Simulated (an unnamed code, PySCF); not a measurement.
# Timings for C6H8FP: r²SCAN, CCSD(T) and more

C6H8FP (SMILES CCp1cccc1F) has 16 atoms, and is taken here as neutral and with spin multiplicity 1. A run at the CCSD(T)/def2-SVP level (156 basis functions) needed 53 s in the unnamed code, on 4 threads of an Arm Neoverse V1.

Neighbour distances: C–P 1.80 to 1.87 Å, C–F 1.34 Å, C–C 1.36 to 1.53 Å, C–H 1.09 to 1.10 Å. Single points, run with the unnamed code. Hardware for each run: 4 threads of an Arm Neoverse V1.
- MP2 (def2-TZVPP, 371 functions; 12 frozen orbitals): 15 s; energy −673.50995 hartree, correlation energy −1.37617 hartree
- CCSD(T) (def2-SVP, 156 functions; 12 frozen orbitals): 53 s; energy −672.84816 hartree, correlation energy −1.21570 hartree

No cost ratio is given, since the runs differ in settings.

Another geometry was used too. Neighbour distances: C–P 1.80 to 1.87 Å, C–F 1.34 Å, C–C 1.34 to 1.52 Å, C–H 1.08 to 1.09 Å. TDDFT calculation with polarisability, run with PySCF 2.14.0 (with in-house routines). Settings: def2-SVPD (231 functions); density fitting; PBE0 (6 singlets and 2 triplets). Result: lowest singlet excitation 4.37 eV, HOMO–LUMO gap 5.25 eV.

Another geometry was used too. Neighbour distances: C–P 1.81 to 1.87 Å, C–F 1.34 Å, C–C 1.34 to 1.52 Å, C–H 1.08 to 1.09 Å. Single point, computed with the unnamed code. Settings: def2-SVP (156 functions); no search from other starts. r²SCAN-D4 took 2.3 s on 4 threads of an Arm Neoverse V1. Result: energy −674.04564 hartree.

The CCSD(T)/def2-SVP run was launched with `dft run input.yaml --threads 4 --pin off --max-ram 7830MiB --events-out events.jsonl --progress --plain --runs-dir runs`.

Times are wall-clock times, each measured once on a shared host, where other jobs can slow it. The unnamed code was a development build of December 2026, and later builds may differ in speed. Unless noted, its times include a search for a lower state from other starts. The results hold for the settings shown, and need not be converged.
